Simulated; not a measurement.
# Timings for MgSiH2Cl: PBE, CCSD(T) and more

MgSiH2Cl has 5 atoms, and is taken here with a charge of +1 and with spin multiplicity 1. A run at the CCSD(T)/def2-TZVPP level (144 basis functions) took 20 s, on 2 threads of an Arm Neoverse V1. Every run below took under a minute.

Neighbour distances: Mg–Cl 2.61 Å, Mg–Si 2.67 Å, Cl–H 1.29 Å, Si–H 1.53 Å. Single points, computed with an electronic-structure code. Settings: def2-TZVPP (144 functions). Hardware for each run: 2 threads of an Arm Neoverse V1.
- PBE-D4: 1.8 s; energy −950.23065 hartree
- r²SCAN-D4: 4.2 s; energy −950.59507 hartree
- B3LYP-D4: 2.8 s; energy −950.75389 hartree
- PBE0-D4: 3.2 s; energy −950.30920 hartree, HOMO–LUMO gap 3.04 eV
- ωB97M-V: 9.0 s; energy −950.63102 hartree
- CCSD(T) (11 frozen orbitals): 20 s; energy −949.49446 hartree, correlation energy −0.54857 hartree

On like hardware and at like settings, r²SCAN-D4 took about 2.3 times as long as PBE-D4, ωB97M-V about 5.0 times and CCSD(T) about 11 times.

The CCSD(T) run was launched with `dft run in.yaml --threads 2 --pin off --events-out ev --progress --plain --max-ram 4352MiB`.

Times are wall-clock times, each measured once on a shared host, where other jobs can slow it. The program was a development build of December 2026, and later builds may differ in speed. Unless noted, its times include a search for a lower state from other starts. The results hold for the settings shown, and need not be converged.
